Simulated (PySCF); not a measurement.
How long does B3LYP take for C12H18?

C12H18 (SMILES CC(C)CC(C)c1ccccc1) has 30 atoms, and is taken here as neutral and with spin multiplicity 1. A run at the B3LYP/def2-SVP level (258 basis functions) needed 27 s in PySCF, on 1 thread of an AMD EPYC 7B13 (Zen 3). Every run below took under five minutes.

Neighbour distances: C–C 1.38 to 1.54 Å, C–H 1.08 to 1.10 Å. Single point, computed with PySCF 2.14.0 (with in-house routines). Settings: def2-SVP (258 functions); density fitting. B3LYP took 27 s on 1 thread of an AMD EPYC 7B13 (Zen 3). Result: energy −467.78772 hartree, HOMO–LUMO gap 6.49 eV, dipole 0.48 D.

The geometry is the same as above. NMR calculation, run with PySCF 2.14.0 (with in-house routines). Settings: 6-31G* (204 functions); density fitting. KT3 took 77 s on 1 thread of an AMD EPYC 7B13 (Zen 3). Result: mean C shielding 120.5 ppm, mean H shielding 29.50 ppm, HOMO–LUMO gap 5.09 eV.

Each time is the wall time of a single run on a shared host, where other jobs can slow it. The results hold for the settings shown, and need not be converged.
